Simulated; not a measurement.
AgGe2 at 11 levels of theory: results, times and hardware

AgGe2 has 3 atoms, and is taken here as neutral and with spin multiplicity 4, which need not be its ground state. A run at the CCSD(T)/def2-SVP level (95 basis functions) finished in 9.5 s, on 4 threads of an Arm Neoverse V2, building on an earlier run.

Neighbour distances: Ag–Ge 2.54 Å, Ge–Ge 2.65 Å. Single points, run with an electronic-structure code. Settings: unrestricted; no search from other starts; core potential; started from an earlier run. Hardware for each run: 4 threads of an Arm Neoverse V2.

Method      Basis                      Energy (hartree)  Correlation energy (hartree)  Wall time  Notes
BLYP-D4     def2-TZVP (136 functions)  −4301.05995       –                             4.8 s
PBE-D4      def2-TZVP (136 functions)  −4300.35309       –                             5.5 s
B97M-V      def2-TZVP (136 functions)  −4300.15038       –                             23 s
r²SCAN-D4   def2-TZVP (136 functions)  −4300.98354       –                             15 s
HF          def2-TZVP (136 functions)  −4296.80545       –                             5.5 s
BHLYP-D4    def2-TZVP (136 functions)  −4300.81047       –                             7.0 s
PBE0-D4     def2-TZVP (136 functions)  −4300.42464       –                             6.0 s
r²SCAN0-D4  def2-TZVP (136 functions)  −4300.89943       –                             10 s
MP2         def2-TZVP (136 functions)  −4297.70901       −0.90356                      5.5 s      18 frozen orbitals
RPA@PBE     def2-TZVP (136 functions)  −4298.02761       −1.30270                      4.5 s      18 frozen orbitals
CCSD(T)     def2-SVP (95 functions)    −4296.99841       −0.75524                      9.5 s      18 frozen orbitals

No ratio to PBE-D4/def2-TZVP is drawn for the higher levels, because of different settings or a start from an earlier run. ⟨S²⟩ of the unrestricted determinant reaches 4.17, against 3.75 for a pure spin state.

The CCSD(T)/def2-SVP run was launched with:
    dft run in.yaml --threads 4 --pin off --events-out ev --progress --plain --max-ram 3916MiB

Each time is the wall time of a single run on a shared host, where other jobs can slow it. The times of the program are those of a development build of December 2026. Results belong to these settings; their convergence is not shown here.
